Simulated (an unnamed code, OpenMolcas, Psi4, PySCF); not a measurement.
# How long does CCSD(T) take for NOBr?

NOBr (SMILES O=NBr) has 3 atoms, and is taken here as neutral and with spin multiplicity 3, which need not be its ground state. A run at the CCSD(T)/def2-TZVP level (110 basis functions) took 2.0 min in the unnamed code, on 1 thread of an Arm Neoverse V1.

Neighbour distances: N–Br 2.12 Å, N–O 1.13 Å. Single points, computed with the unnamed code. Settings: unrestricted.

| Method | Basis | Energy (hartree) | Correlation energy (hartree) | Wall time | Hardware | Notes |
| --- | --- | --- | --- | --- | --- | --- |
| PBE | def2-TZVP (110 functions) | −2703.53258 | – | 22 s | 1 thread, Arm Neoverse V1 |  |
| SVWN5 | def2-TZVP (110 functions) | −2699.53927 | – | 11 s | 1 thread, Arm Neoverse V1 |  |
| r²SCAN | def2-TZVP (110 functions) | −2703.96926 | – | 94 s | 1 thread, Arm Neoverse V1 |  |
| HF | def2-TZVP (110 functions) | −2701.66369 | – | 17 s | 1 thread, Arm Neoverse V1 |  |
| HSE06 | def2-TZVP (110 functions) | −2703.60754 | – | 18 s | 1 thread, Arm Neoverse V1 |  |
| PBE0 | def2-TZVP (110 functions) | −2703.60853 | – | 17 s | 1 thread, Arm Neoverse V1 |  |
| ωB97X | def2-TZVP (110 functions) | −2704.03842 | – | 71 s | 1 thread, Arm Neoverse V1 |  |
| B2PLYP | def2-TZVP (110 functions) | −2703.57538 | – | 24 s | 1 thread, Arm Neoverse V1 | 11 frozen orbitals |
| MP2 | def2-TZVP (110 functions) | −2702.31274 | −0.64904 | 36 s | 1 thread, Arm Neoverse V1 | 11 frozen orbitals |
| RPA@PBE | def2-TZVP (110 functions) | −2702.62874 | −1.01593 | 42 s | 1 thread, Arm Neoverse V1 | 11 frozen orbitals |
| CCSD(T) | def2-TZVP (110 functions) | −2702.35951 | −0.69582 | 2.0 min | 1 thread, Arm Neoverse V1 | 11 frozen orbitals |
| CCSDT | STO-3G (28 functions) | −2672.25487 | −0.12026 | 4.5 s | 1 thread, Intel Xeon Platinum 8375C (Ice Lake) | 11 frozen orbitals |
| CCSDT(Q) | STO-3G (28 functions) | −2672.25536 | −0.12074 | 9.9 s | 1 thread, Intel Xeon Platinum 8375C (Ice Lake) | 11 frozen orbitals |
| full CI | STO-3G (28 functions) | −2672.25549 | – | 3.3 s | 1 thread, Intel Xeon Platinum 8375C (Ice Lake) | 11 frozen orbitals |

No ratio to PBE/def2-TZVP is drawn for the higher levels, because of different hardware or settings or searches for a lower state. MP2/def2-TZVP gives 93 % of the correlation energy of CCSD(T)/def2-TZVP.

The geometry is the same as above. Single points, computed with Psi4 1.11. Settings: def2-TZVP (110 functions); unrestricted.

| Method | Energy (hartree) | Correlation energy (hartree) | Dipole (D) | Hardware | Notes |
| --- | --- | --- | --- | --- | --- |
| BLYP | −2704.06696 | – | 0.07 | 1 thread, Intel Xeon at 2.5 GHz (Skylake/Cascade Lake) |  |
| r²SCAN | −2703.96938 | – | 0.04 | 1 thread, Intel Xeon at 2.5 GHz (Skylake/Cascade Lake) | also forces |
| HF | −2701.66369 | – | 0.14 | 1 thread, Intel Xeon at 2.5 GHz (Skylake/Cascade Lake) |  |
| ωB97M-V | −2703.86689 | – | 0.06 | 1 thread, Intel Xeon at 2.5 GHz (Skylake/Cascade Lake) |  |
| B2PLYP | −2703.57540 | – | – | 1 thread, Intel Xeon at 2.5 GHz (Skylake/Cascade Lake) | 11 frozen orbitals; density fitting for correlation |
| MP2 | −2702.31274 | −0.64904 | – | 1 thread, Intel Xeon at 2.5 GHz (Skylake/Cascade Lake) | 11 frozen orbitals |
| MP3 | −2702.31865 | −0.65496 | – | 1 thread, Intel Xeon Platinum 8259CL (Cascade Lake) | 11 frozen orbitals |

No ratio to BLYP is drawn for the higher levels, because of different hardware or settings or possibly different loads on the hosts.

The geometry is the same as above. Single points, computed with PySCF 2.14.0. Settings: def2-TZVP (110 functions); unrestricted.

| Method | Energy (hartree) | Dipole (D) | Hardware | Notes |
| --- | --- | --- | --- | --- |
| PBE | −2703.53258 | 0.07 | 1 thread, Arm Neoverse V2 |  |
| r²SCAN | −2703.96925 | 0.04 | 1 thread, AMD EPYC 7R43 (Zen 3) |  |
| B3LYP | −2704.07410 | 0.04 | 1 thread, AMD EPYC 7R43 (Zen 3) |  |
| B2PLYP | −2703.57538 | – | 1 thread, AMD EPYC 7R43 (Zen 3) | 11 frozen orbitals |

The geometry is the same as above. Single points, run with OpenMolcas 26.06. Settings: def2-TZVP (110 functions); unrestricted. Hardware for each run: 1 thread of an Arm Neoverse V1.

| Method | Energy (hartree) | Dipole (D) |
| --- | --- | --- |
| PBE | −2703.53259 | 0.07 |
| r²SCAN | −2703.96932 | 0.04 |
| HF | −2701.66369 | 0.14 |
| PBE0 | −2703.60853 | 0.02 |

The CCSD(T)/def2-TZVP run was launched with `dft run input.yaml --threads 1 --pin off --max-ram 3480MiB --events-out events.jsonl --progress --plain --runs-dir runs`.

Times are wall-clock times, each measured once on a host shared with other jobs, which makes it rough. The unnamed code was a development build of December 2026, and later builds may differ in speed. Unless noted, its times include a search for a lower state from other starts. Results belong to these settings; their convergence is not shown here.
